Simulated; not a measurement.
# The cost of calculations on HfH6O4

HfH6O4 has 11 atoms, and is taken here as neutral and with spin multiplicity 1. A geometry optimisation at the PBE0-D4/def2-SVP level (118 basis functions) finished in 36 s, on 4 threads of an Arm Neoverse V1. Every run below took under five minutes.

Neighbour distances at the start: Hf–O 1.92 to 1.93 Å, Hf–H 1.86 Å, O–H 0.96 to 0.99 Å. No bond of normal length joins HfH4O3 and H2O, which come within 1.86 Å. Geometry optimisation, run with an electronic-structure code. Settings: def2-SVP (118 functions); core potential. PBE0-D4 took 36 s on 4 threads of an Arm Neoverse V1. Result: energy −352.15583 hartree, dipole 1.92 D.

Neighbour distances at the start: Hf–O 1.94 Å, Hf–H 2.03 Å, O–H 0.97 to 0.98 Å. No bond of normal length joins HfH4O3 and H2O, which come within 1.92 Å. Geometry optimisation, computed with an electronic-structure code. Settings: def2-SVP (118 functions); core potential. BLYP took 63 s on 2 threads of an Arm Neoverse V1. Result: energy −352.41147 hartree, dipole 2.06 D.

The PBE0-D4 run was launched with `dft run input.yaml --threads 4 --pin off --max-ram 5120MiB --backend cpu --events-out ev --progress --plain --runs-dir out`.

Times are wall-clock times, each measured once on a shared host, where other jobs can slow it. The times of the program are those of a development build of December 2026. Unless noted, its times include a search for a lower state from other starts. The results hold for the settings shown, and need not be converged.
